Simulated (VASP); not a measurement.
# How long does HSE06 take for CmAs?

The system is a crystal of composition CmAs. A run at the HSE06 level (2 atoms, 4×4×4 k mesh) needed 33 min in VASP, with 1 MPI rank on an AMD EPYC (Zen 5).

Cell: 2 atoms, space group F-43m, edges of 4.677 Å, angles of 60°, 36.16 Å³ per atom. Single points with populations, computed with VASP 6.6.1. Settings: a 4×4×4 k mesh; spin-polarised.
- PBE+U (plane waves to 500 eV with PAW (As, Cm); U = 4 eV on Cm): 49 s with 1 MPI rank on an Intel Xeon; gap 1.17 eV, pressure 0.2 GPa, net moment 7.00 μB
- HSE06 (plane waves to 400 eV with PAW (As, Cm)): 33 min with 1 MPI rank on an AMD EPYC (Zen 5); gap 1.75 eV, pressure −0.6 GPa, net moment 7.00 μB

No cost ratio is given, since the runs differ in hardware and settings. The time of HSE06 includes a first step with PBE, which took 45 s.

Each step of the HSE06 run was launched with `mpirun -np 1 vasp_std > vasp.out`.

Each time is the wall time of a single run on a shared host, where other jobs can slow it. Gaps are read on the k mesh, which can miss the band edges. Some runs may not have reached the lowest state. Results belong to these settings; their convergence is not shown here.
